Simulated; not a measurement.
How long does HSE06 take for Zn16NO14?

The system is a supercell of composition Zn16NO14 with a charge of −1 per cell. A run at the HSE06 level (31 atoms, 1×1×1 shifted k mesh) finished in 47 s, on 8 threads of an Arm Neoverse V1, building on an earlier run.

Cell: 31 atoms, edges of 6.560, 6.560 and 10.588 Å, angles of 90°, 90° and 120°, 12.73 Å³ per atom. Single points with forces, computed with an electronic-structure code. Settings: a 1×1×1 shifted k mesh; no spin polarisation. Each run used 8 threads of an Arm Neoverse V1.

Method  Basis                         Gap (eV)  Largest force (eV/Å)  Wall time  Notes
PBE     PAW (an earlier set), 550 eV  2.39      0.006                 6.2 s
r²SCAN  PAW (an earlier set), 500 eV  2.73      0.179                 7.2 s
HSE06   PAW (an earlier set), 420 eV  3.56      0.395                 47 s       started from an earlier run; also populations and analysis of states

No ratio to PBE is drawn for r²SCAN or HSE06, since the runs differ in settings. At one k point in this cell, the results of HSE06 may be off.

The HSE06 run was launched with:
    dft run input.yaml --threads 8 --pin off --max-ram 19783MiB --backend cpu --events-out ev --progress --plain --runs-dir out

Each time is the wall time of a single run on a host shared with other jobs, which makes it rough. The program was a development build of December 2026, and later builds may differ in speed. Gaps lie between the cell's highest filled and lowest empty level on the k mesh. The 1×1×1 mesh is coarse, and a denser one would cost more. Results belong to these settings; their convergence is not shown here.
